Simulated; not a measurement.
# What BLYP and r²SCANh cost for CH4AlFGe

CH4AlFGe (SMILES [F][Al]1[CH2][GeH2]1) has 8 atoms, and is taken here as neutral and with spin multiplicity 3, which need not be its ground state. A run at the r²SCANh-D4/STO-3G level (41 basis functions) finished in 2.1 s, on 2 threads of an Intel Xeon Platinum 8581C (Emerald Rapids). Every run below took under a minute.

Neighbour distances include: Al–Ge 2.35 Å, Ge–C 2.08 Å, Al–F 1.64 Å, Al–C 1.92 Å. Single points, computed with an electronic-structure code. Each run used 2 threads of an Intel Xeon Platinum 8581C (Emerald Rapids).

| Method | Basis | Energy (hartree) | Wall time | Notes |
| --- | --- | --- | --- | --- |
| BLYP-D4 | def2-TZVPD (210 functions) | −2459.81824 | 40 s | restricted open-shell |
| r²SCANh-D4 | STO-3G (41 functions) | −2430.84199 | 2.1 s | unrestricted; density fitting |

No cost ratio is given, since the runs differ in settings.

The r²SCANh-D4/STO-3G run was launched with `dft run in.yaml --threads 2 --pin off --events-out ev --progress --plain --max-ram 4352MiB`.

Times are wall-clock times, each measured once on a shared host, where other jobs can slow it. The times of the program are those of a development build of December 2026. Unless noted, its times include a search for a lower state from other starts. The results hold for the settings shown, and need not be converged.
